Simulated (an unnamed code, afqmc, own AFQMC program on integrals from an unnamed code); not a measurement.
# ZnNH2 at 10 levels of theory: results, times and hardware

ZnNH2 has 4 atoms, and is taken here as neutral and with spin multiplicity 4, which need not be its ground state.

Neighbour distances: Zn–N 2.07 Å, N–H 1.07 Å. Single points, computed with the unnamed code. Settings: unrestricted.

| Method | Basis | Energy (hartree) | Correlation energy (hartree) | Wall time | Hardware | Notes |
| --- | --- | --- | --- | --- | --- | --- |
| PBE | def2-TZVP (91 functions) | −1834.83544 | – | 3.2 s | 1 thread, AMD EPYC 7R13 (Zen 3) |  |
| r²SCAN | def2-TZVP (91 functions) | −1835.13083 | – | 8.0 s | 1 thread, AMD EPYC 7R13 (Zen 3) |  |
| B3LYP | def2-TZVP (91 functions) | −1835.22383 | – | 4.2 s | 1 thread, AMD EPYC 7R13 (Zen 3) |  |
| PBE0 | def2-TZVP (91 functions) | −1834.86004 | – | 4.8 s | 1 thread, AMD EPYC 7R13 (Zen 3) |  |
| ωB97M-V | def2-TZVP (91 functions) | −1835.04055 | – | 21 s | 1 thread, AMD EPYC 7R13 (Zen 3) |  |
| B2PLYP | def2-TZVP (91 functions) | −1834.81777 | – | 10 s | 1 thread, AMD EPYC 7R13 (Zen 3) | 10 frozen orbitals |
| CCSD(T) | def2-TZVPP (123 functions) | −1833.94135 | −0.64246 | 14 s | 1 × NVIDIA H100 + 1 thread, AMD EPYC 7R13 (Zen 3) | 10 frozen orbitals |
| CCSD(T) | def2-QZVPP (217 functions) | −1834.03210 | −0.68849 | 31 s | 1 × NVIDIA H100 + 1 thread, AMD EPYC 7R13 (Zen 3) | 10 frozen orbitals |

No ratio to PBE/def2-TZVP is drawn for the higher levels, because of different hardware or settings or searches for a lower state.

The geometry is the same as above. Single point, computed with afqmc (an in-house AFQMC program). Settings: def2-TZVP (91 functions); unrestricted; 19 correlated electrons; integrals made beforehand. AFQMC/HF (phaseless, with the HF trial state; statistical error 1.27 millihartree) result: energy −1833.85982 hartree.

Neighbour distances at the start: Zn–N 1.80 Å, N–H 1.00 to 1.04 Å. Geometry optimisation, computed with the unnamed code. Settings: def2-SVP (55 functions); unrestricted. PBE0 took 49 s on one NVIDIA H100 GPU and 1 thread of an AMD EPYC 7R13 (Zen 3). Result: energy −1834.49895 hartree, dipole 0.45 D.

Another geometry was used too. Neighbour distances: Zn–N 1.89 Å, N–H 1.02 Å. Single points, run with the unnamed code. Settings: def2-SVPD (70 functions); unrestricted. Each run used 1 thread of an Arm Neoverse V2.

| Method | Energy (hartree) | Correlation energy (hartree) | Wall time | Notes |
| --- | --- | --- | --- | --- |
| PBE | −1834.50100 | – | 18 s |  |
| HF | −1832.98248 | – | 6.6 s |  |
| MP2 | −1833.47992 | −0.49745 | 5.1 s | 6 frozen orbitals |

No ratio to PBE is drawn for MP2, because of searches for a lower state.

The AFQMC/HF/def2-TZVP run was launched with `afqmc ham --method phaseless --trial hf --walkers 2800 --populations 20 --least-time 40 --time-step 0.005 --steps-per-block 20 --equilibration-blocks 160 --max-blocks 4000 --target-error 0.0013 --factor-cut 1e-05 --start spin_pure --seed 4051 --taylor-order 6`.

Times are wall-clock times, each measured once on a host shared with other jobs, which makes it rough. Other jobs may have used the GPU too. The unnamed code was a development build of December 2026, and later builds may differ in speed. Unless noted, its times include a search for a lower state from other starts. Results belong to these settings; their convergence is not shown here.
